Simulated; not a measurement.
AlN2H4: results and run times by method

AlN2H4 (SMILES N[N-][AlH2]) has 7 atoms, and is taken here with a charge of −1 and with spin multiplicity 1. A run at the r²SCAN-D4/def2-SVPD level (96 basis functions) took 2.2 s, on 1 thread of an Intel Xeon Platinum 8259CL (Cascade Lake). Every run below took under ten seconds.

Neighbour distances: Al–N 1.72 Å, N–N 1.45 Å, Al–H 1.60 to 1.64 Å, N–H 1.02 to 1.03 Å. Single points, computed with an electronic-structure code. Each one ran with 1 thread of an Intel Xeon Platinum 8259CL (Cascade Lake).

Method     Basis                     Energy (hartree)  Wall time  Notes
r²SCAN-D4  def2-SVPD (96 functions)  −354.04271        2.2 s      no search from other starts
HF         STO-3G (23 functions)     −348.51872        0.16 s

No ratio is drawn from the two times, since the runs differ in settings.

The r²SCAN-D4/def2-SVPD run was launched with:
    dft run input.yaml --threads 1 --pin off --max-ram 2610MiB --events-out events.jsonl --progress --plain --runs-dir runs

Times are wall-clock times, each measured once on a shared host, where other jobs can slow it. The program was a development build of December 2026, and later builds may differ in speed. Unless noted, its times include a search for a lower state from other starts. Results belong to these settings; their convergence is not shown here.
